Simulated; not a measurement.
# Ca31VO32: results and run times by method

The system is a supercell of composition Ca31VO32 with a charge of −1 per cell. A run at the HSE06 level (64 atoms, 1×1×1 shifted k mesh) finished in 33 s, on one NVIDIA GB200 GPU and 8 threads of an Arm Neoverse V2. Every run below took under a minute.

Cell: 64 atoms, edges of 9.535 Å, angles of 90°, 13.55 Å³ per atom. Single point with forces, populations and analysis of states, run with an electronic-structure code. Settings: plane waves to 420 eV with PAW; a 1×1×1 shifted k mesh; no spin polarisation; symmetry off. HSE06 took 33 s on one NVIDIA GB200 GPU and 8 threads of an Arm Neoverse V2. Result: gap 1.01 eV, largest force 0.700 eV/Å.

The forces show that the atoms are well away from equilibrium.

Starting cell: 64 atoms, edges of 9.535 Å, angles of 90°, 13.55 Å³ per atom. Its atoms' positions may differ from those above. Relaxation of the atoms, computed with an electronic-structure code. Further output: populations. Settings: plane waves to 420 eV with PAW; a 1×1×1 shifted k mesh; spin-polarised; symmetry off. PBEsol took 6.8 s on one NVIDIA GB200 GPU and 8 threads of an Arm Neoverse V2. Result: gap 0.01 eV, net moment 2.00 μB.

The HSE06 run was launched with `dft run in.yaml --threads 8 --pin off --max-ram 118750MiB --runs-dir r --events-out ev --progress --plain --backend cuda --devices 0, --max-vram 170GiB`.

Each time is the wall time of a single run on a shared host, where other jobs can slow it. Other jobs may have used the GPU too. The program was a development build of December 2026, and later builds may differ in speed. With spin, its times can include a search for a lower state. Gaps lie between the cell's highest filled and lowest empty level on the k mesh. Results belong to these settings; their convergence is not shown here.
